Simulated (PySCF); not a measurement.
# Timings for C6H8ClF: B97-2 and PBE0

C6H8ClF (SMILES C=C(C)C(F)=CCCl) has 16 atoms, and is taken here as neutral and with spin multiplicity 1. A TDDFT calculation at the PBE0/def2-SVPD level (234 basis functions) needed 49 s in PySCF, on 1 thread of an Intel Xeon Platinum 8259CL (Cascade Lake). Every run below took under a minute.

Neighbour distances: C–Cl 1.80 Å, C–F 1.36 Å, C–C 1.33 to 1.50 Å, C–H 1.08 to 1.09 Å. TDDFT calculations with polarisability, computed with PySCF 2.14.0 (with in-house routines). Settings: density fitting. Hardware for each run: 1 thread of an Intel Xeon Platinum 8259CL (Cascade Lake).
- B97-2 (cc-pVDZ, 156 functions; 6 singlets and 2 triplets): 28 s; lowest singlet excitation 5.50 eV, HOMO–LUMO gap 5.48 eV
- PBE0 (def2-SVPD, 234 functions; 6 singlets and 2 triplets): 49 s; lowest singlet excitation 5.41 eV, HOMO–LUMO gap 5.70 eV

No cost ratio is given, since the runs differ in settings.

Each time is the wall time of a single run on a host shared with other jobs, which makes it rough. The results hold for the settings shown, and need not be converged.
